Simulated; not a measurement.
# How long does CCSD(T) take for CH3BClN?

CH3BClN has 7 atoms, and is taken here with a charge of +1 and with spin multiplicity 2. A run at the CCSD(T)/def2-TZVPP level (177 basis functions) finished in 2.0 min, on 2 threads of an Intel Xeon Platinum 8559C (Emerald Rapids). Every run below took under five minutes.

Neighbour distances include: C–Cl 1.75 Å, C–N 1.23 Å, B–N 1.36 Å, C–H 1.09 Å. Single points, run with an electronic-structure code. Settings: unrestricted. Each one ran with 2 threads of an Intel Xeon Platinum 8559C (Emerald Rapids).

| Method | Basis | Energy (hartree) | Correlation energy (hartree) | Wall time | Notes |
| --- | --- | --- | --- | --- | --- |
| PBE-D4 | def2-TZVPP (177 functions) | −579.05473 | – | 6.0 s |  |
| r²SCAN-D4 | def2-TZVPP (177 functions) | −579.28801 | – | 16 s |  |
| B3LYP-D4 | def2-TZVPP (177 functions) | −579.41484 | – | 13 s |  |
| PBE0-D4 | def2-TZVPP (177 functions) | −579.08471 | – | 12 s |  |
| ωB97M-V | def2-TZVPP (177 functions) | −579.30053 | – | 40 s |  |
| B2PLYP | def2-TZVPP (177 functions) | −579.14048 | – | 19 s | 8 frozen orbitals |
| MP2 | def2-QZVPP (331 functions) | −578.60311 | −0.62834 | 2.0 min | 8 frozen orbitals |
| CCSD(T) | def2-TZVPP (177 functions) | −578.61809 | −0.66168 | 2.0 min | 8 frozen orbitals |

No ratio to PBE-D4/def2-TZVPP is drawn for the higher levels, because of different settings or searches for a lower state.

The CCSD(T)/def2-TZVPP run was launched with `dft run in.yaml --threads 2 --pin off --events-out ev --progress --plain --max-ram 4352MiB`.

Each time is the wall time of a single run on a host shared with other jobs, which makes it rough. The times of the program are those of a development build of December 2026. Unless noted, its times include a search for a lower state from other starts. The results hold for the settings shown, and need not be converged.
